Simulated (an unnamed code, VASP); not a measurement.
# CaOsO2 at 2 levels of theory: results, times and hardware

The system is a crystal of composition CaOsO2. A run at the PBE0 level (4 atoms, 5×5×5 k mesh) finished in 39 min in VASP, with 4 MPI ranks on an Intel Xeon Platinum 8488C (Sapphire Rapids).

Cell: 4 atoms, space group P4/mmm, edges of 3.951, 3.951 and 3.406 Å, angles of 90°, 13.29 Å³ per atom. Single point with forces, stress and populations, run with VASP 6.6.1. Settings: plane waves to 520 eV with PAW (Ca_sv, O, Os); a 5×5×5 k mesh; spin-polarised. PBE0 took 39 min with 4 MPI ranks on an Intel Xeon Platinum 8488C (Sapphire Rapids). Result: no gap, pressure −4.7 GPa, net moment 0.08 μB.

The time of PBE0 includes a first step with PBE, which took 20 s.

Starting cell: 4 atoms, space group P4/mmm, edges of 2.886, 2.886 and 6.360 Å, angles of 90°, 13.24 Å³ per atom. Relaxation of cell and atoms, computed with the unnamed code. Further output: populations. Settings: plane waves to 420 eV with PAW; a 16×16×8 k mesh; spin-polarised; PBE. Result: relaxed volume 13.14 Å³/atom, no gap.

Each step of the PBE0 run was launched with `mpirun -np 4 vasp_std > vasp.out`.

Each time is the wall time of a single run on a host shared with other jobs, which makes it rough. The unnamed code was a development build of December 2026. Some runs may not have reached the lowest state. Results belong to these settings; their convergence is not shown here.
